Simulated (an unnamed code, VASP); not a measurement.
# What PBE and HSE06 cost for Si48H18S

The system is a slab of composition Si48H18S. A run at the HSE06-D3(BJ) level (67 atoms, 1×1×1 k mesh) finished in 13 s in the unnamed code, on one NVIDIA H100 GPU and 4 threads of an AMD EPYC 7R13 (Zen 3).

Cell: 67 atoms, edges of 10.862, 10.862 and 23.428 Å, angles of 90°. Single points, run with the unnamed code. Settings: a 1×1×1 k mesh; no spin polarisation. Each one ran with one NVIDIA H100 GPU and 4 threads of an AMD EPYC 7R13 (Zen 3).

| Method | Basis | Gap (eV) | Largest force (eV/Å) | Wall time | Notes |
| --- | --- | --- | --- | --- | --- |
| PBE-D3(BJ) | PAW, 420 eV | 0.36 | 0.300 | 3.8 s | also forces |
| revPBE-D3(BJ) | PAW, 420 eV | 0.37 | 0.311 | 3.5 s | also forces |
| r²SCAN+rVV10 | PAW, 500 eV | 0.41 | 0.468 | 14 s | also forces |
| HSE06-D3(BJ) | PAW, 420 eV | 0.63 | – | 13 s |  |

No ratio to PBE-D3(BJ) is drawn for r²SCAN+rVV10 or HSE06-D3(BJ), since the runs differ in settings. The gap is 0.27 eV wider with HSE06-D3(BJ) than with PBE-D3(BJ).

Cell: 67 atoms, edges of 10.862, 10.862 and 23.428 Å, angles of 90°. Its atoms' positions may differ from those above. Single points with forces and stress, computed with VASP 6.6.1. Settings: a 1×1×1 k mesh; no spin polarisation.

| Method | Basis | Gap (eV) | Largest force (eV/Å) | Hardware | Notes |
| --- | --- | --- | --- | --- | --- |
| PBE-D3(BJ) | PAW (H, S, Si), 400 eV | – | 0.341 | 1 MPI rank, AMD EPYC (Zen 5) |  |
| r²SCAN+rVV10 | PAW (H, S, Si), 440 eV | 0.64 | 0.479 | 1 MPI rank, AMD EPYC (Zen 5) | also fields on a grid |
| HSE06-D3(BJ) | PAW (H, S, Si), 400 eV | 1.03 | 0.577 | 1 × NVIDIA H100 + 4 MPI ranks, AMD EPYC 7R13 (Zen 3) | PRECFOCK = Fast |

Each step of the HSE06-D3(BJ) (VASP) run was launched with `mpirun -np 4 vasp_gam > vasp.out`.

Times are wall-clock times, each measured once on a host shared with other jobs, which makes it rough. Other jobs may have used the GPU too. The times of the unnamed code are those of a development build of December 2026. Gaps lie between the cell's highest filled and lowest empty level on the k mesh. Results belong to these settings; their convergence is not shown here.
